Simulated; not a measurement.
# C5H3ClO3 at 3 levels of theory: results, times and hardware

C5H3ClO3 (SMILES O=C1C=C(CCl)C(=O)O1) has 12 atoms, and is taken here as neutral and with spin multiplicity 1. A run at the CCSD(T)/def2-SVP level (145 basis functions) finished in 39 s, on 4 threads of an Arm Neoverse V1. Every run below took under a minute.

Neighbour distances: C–Cl 1.79 Å, C–O 1.19 to 1.40 Å, C–C 1.34 to 1.50 Å, C–H 1.09 to 1.10 Å. Single points, run with an electronic-structure code. Each one ran with 4 threads of an Arm Neoverse V1.
- MP2 (def2-TZVPP, 332 functions; 13 frozen orbitals): 11 s; energy −877.00089 hartree, correlation energy −1.63971 hartree
- CCSD(T) (def2-SVP, 145 functions; 13 frozen orbitals): 39 s; energy −876.10532 hartree, correlation energy −1.39382 hartree

No cost ratio is given, since the runs differ in settings.

Another geometry was used too. Neighbour distances: C–Cl 1.80 Å, C–O 1.19 to 1.38 Å, C–C 1.34 to 1.50 Å, C–H 1.07 to 1.09 Å. Single point, run with an electronic-structure code. Settings: def2-SVP (145 functions); no search from other starts. r²SCAN-D4 took 2.0 s on 4 threads of an Arm Neoverse V1. Result: energy −877.51077 hartree.

The CCSD(T)/def2-SVP run was launched with `dft run input.yaml --threads 4 --pin off --max-ram 7830MiB --events-out events.jsonl --progress --plain --runs-dir runs`.

Times are wall-clock times, each measured once on a host shared with other jobs, which makes it rough. The times of the program are those of a development build of December 2026. Unless noted, its times include a search for a lower state from other starts. The results hold for the settings shown, and need not be converged.
